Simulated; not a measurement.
# Timings for C3H2OZn: HF and r²SCAN

C3H2OZn has 7 atoms, and is taken here as neutral and with spin multiplicity 1. A run at the r²SCAN-D4/def2-SVP level (97 basis functions) needed 5.1 s, on 1 thread of an Intel Xeon at 2.5 GHz (Skylake/Cascade Lake). Every run below took under ten seconds.

Neighbour distances: Zn–C 2.29 Å, C–O 1.21 Å, C–C 1.24 to 1.44 Å, C–H 1.06 to 1.10 Å. Single points, computed with an electronic-structure code. Each run used 1 thread of an Intel Xeon at 2.5 GHz (Skylake/Cascade Lake).
- r²SCAN-D4 (def2-SVP, 97 functions; no search from other starts): 5.1 s; energy −1969.49937 hartree
- HF (STO-3G, 40 functions): 6.9 s; energy −1944.23411 hartree

No cost ratio is given, since the runs differ in settings.

The r²SCAN-D4/def2-SVP run was launched with `dft run input.yaml --threads 1 --pin off --max-ram 2610MiB --events-out events.jsonl --progress --plain --runs-dir runs`.

Times are wall-clock times, each measured once on a host shared with other jobs, which makes it rough. The program was a development build of December 2026, and later builds may differ in speed. Unless noted, its times include a search for a lower state from other starts. Results belong to these settings; their convergence is not shown here.
